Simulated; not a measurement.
# What HF and r²SCAN cost for C4H8BBr

C4H8BBr has 14 atoms, and is taken here as neutral and with spin multiplicity 1. A run at the r²SCAN-D4/def2-SVP level (142 basis functions) took 5.7 s, on 2 threads of an Intel Xeon at 2.5 GHz (Skylake/Cascade Lake). Every run below took under ten seconds.

Neighbour distances include: C–Br 1.99 Å, B–Br 2.49 Å, C–C 1.52 to 1.54 Å, B–C 1.60 Å. Single points, computed with an electronic-structure code. Each run used 2 threads of an Intel Xeon at 2.5 GHz (Skylake/Cascade Lake).

| Method | Basis | Energy (hartree) | HOMO–LUMO gap (eV) | Wall time | Notes |
| --- | --- | --- | --- | --- | --- |
| r²SCAN-D4 | def2-SVP (142 functions) | −2755.61925 | 5.38 | 5.7 s | no search from other starts |
| HF | STO-3G (51 functions) | −2723.30503 | – | 1.0 s |  |

No cost ratio is given, since the runs differ in settings.

The r²SCAN-D4/def2-SVP run was launched with `dft run input.yaml --threads 2 --pin off --max-ram 5220MiB --events-out events.jsonl --progress --plain --runs-dir runs`.

Times are wall-clock times, each measured once on a host shared with other jobs, which makes it rough. The program was a development build of December 2026, and later builds may differ in speed. Unless noted, its times include a search for a lower state from other starts. The results hold for the settings shown, and need not be converged.
